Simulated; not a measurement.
# CHGaO at 12 levels of theory: results, times and hardware

CHGaO has 4 atoms, and is taken here as neutral and with spin multiplicity 1. A run at the CCSDT(Q)/cc-pVDZ level (60 basis functions) took 22 s, on 1 thread of an Arm Neoverse V1. Every run below took under a minute.

Neighbour distances: Ga–C 1.93 Å, C–O 1.15 Å, Ga–H 1.56 Å. Single points, computed with an electronic-structure code. Settings: cc-pVDZ (60 functions). Each one ran with 1 thread of an Arm Neoverse V1.

| Method | Energy (hartree) | Correlation energy (hartree) | Wall time | Notes |
| --- | --- | --- | --- | --- |
| LDA | −2034.75898 | – | 6.0 s | unrestricted |
| PBE | −2038.27057 | – | 10 s | unrestricted |
| r²SCAN | −2038.61386 | – | 25 s | unrestricted |
| HF | −2036.46492 | – | 5.5 s | unrestricted |
| B3LYP | −2038.73520 | – | 10 s | unrestricted |
| PBE0 | −2038.30108 | – | 7.5 s | unrestricted |
| ωB97M-V | −2038.54486 | – | 35 s | unrestricted |
| B2PLYP | −2038.16488 | – | 13 s | 16 frozen orbitals; unrestricted |
| MP2 | −2036.85133 | −0.39530 | 1.6 s | no frozen orbitals; no search from other starts; also forces |
| RPA@PBE | −2036.99189 | −0.57465 | 14 s | 16 frozen orbitals; unrestricted |
| CCSD(T) | −2036.85131 | −0.38639 | 33 s | 16 frozen orbitals; unrestricted |
| CCSDT(Q) | −2036.85528 | −0.39925 | 22 s | 16 frozen orbitals |

No ratio to PBE is drawn for the higher levels, because of different settings or searches for a lower state. ⟨S²⟩ of the unrestricted determinant reaches 0.71, against 0.00 for a pure spin state. The T1 diagnostic reaches 0.067, so coupled cluster is less dependable here than usual.

The CCSDT(Q) run was launched with `dft run in.yaml --threads 1 --pin off --events-out ev --progress --plain --max-ram 2393MiB`.

Each time is the wall time of a single run on a shared host, where other jobs can slow it. The program was a development build of December 2026, and later builds may differ in speed. Unless noted, its times include a search for a lower state from other starts. The results hold for the settings shown, and need not be converged.
